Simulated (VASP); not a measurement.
# How long does HSE06 take for Al4Si4P4?

The system is an interface cell of composition Al4Si4P4. A run at the HSE06 level (12 atoms, 4×3×1 k mesh) needed 5.5 min in VASP, with 1 MPI rank on an AMD EPYC 9R14 (Zen 4). Every run below took under ten minutes.

Cell: 12 atoms, edges of 3.868, 5.470 and 11.604 Å, angles of 90°. Single points with forces and stress, run with VASP 6.6.1. Settings: plane waves to 400 eV with PAW (Al, P, Si); no spin polarisation.

| Method | k mesh | Gap (eV) | Largest force (eV/Å) | Wall time | Hardware | Notes |
| --- | --- | --- | --- | --- | --- | --- |
| PBEsol | 6×4×2 | 0.84 | 0.011 | 92 s | 1 MPI rank, Intel Xeon |  |
| HSE06 | 4×3×1 | 1.64 | 0.087 | 5.5 min | 1 MPI rank, AMD EPYC 9R14 (Zen 4) | PRECFOCK = Fast |

No ratio is drawn from the two times, since the runs differ in hardware and settings. The time of HSE06 includes a first step with PBE, which took 25 s.

Each step of the HSE06 run was launched with `mpirun -np 1 vasp_std > vasp.out`.

Each time is the wall time of a single run on a shared host, where other jobs can slow it. Gaps lie between the cell's highest filled and lowest empty level on the k mesh. Results belong to these settings; their convergence is not shown here.
